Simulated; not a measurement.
# How long does r²SCAN take for C4H7FSi2?

C4H7FSi2 (SMILES FC1=C([SiH3])[SiH2]C=C1) has 14 atoms, and is taken here as neutral and with spin multiplicity 1. A run at the r²SCAN-D4/def2-SVP level (141 basis functions) finished in 3.3 s, on 2 threads of an Arm Neoverse V2. Every run below took under ten seconds.

Neighbour distances include: Si–C 1.88 to 1.89 Å, C–F 1.35 Å, C–C 1.34 to 1.45 Å, Si–H 1.46 to 1.47 Å. Single points, run with an electronic-structure code. Hardware for each run: 2 threads of an Arm Neoverse V2.
- r²SCAN-D4 (def2-SVP, 141 functions; no search from other starts): 3.3 s; energy −834.86253 hartree, HOMO–LUMO gap 3.52 eV
- HF (STO-3G, 50 functions): 0.30 s; energy −822.91058 hartree

No cost ratio is given, since the runs differ in settings.

The r²SCAN-D4/def2-SVP run was launched with `dft run input.yaml --threads 2 --pin off --max-ram 5220MiB --events-out events.jsonl --progress --plain --runs-dir runs`.

Times are wall-clock times, each measured once on a shared host, where other jobs can slow it. The program was a development build of December 2026, and later builds may differ in speed. Unless noted, its times include a search for a lower state from other starts. Results belong to these settings; their convergence is not shown here.
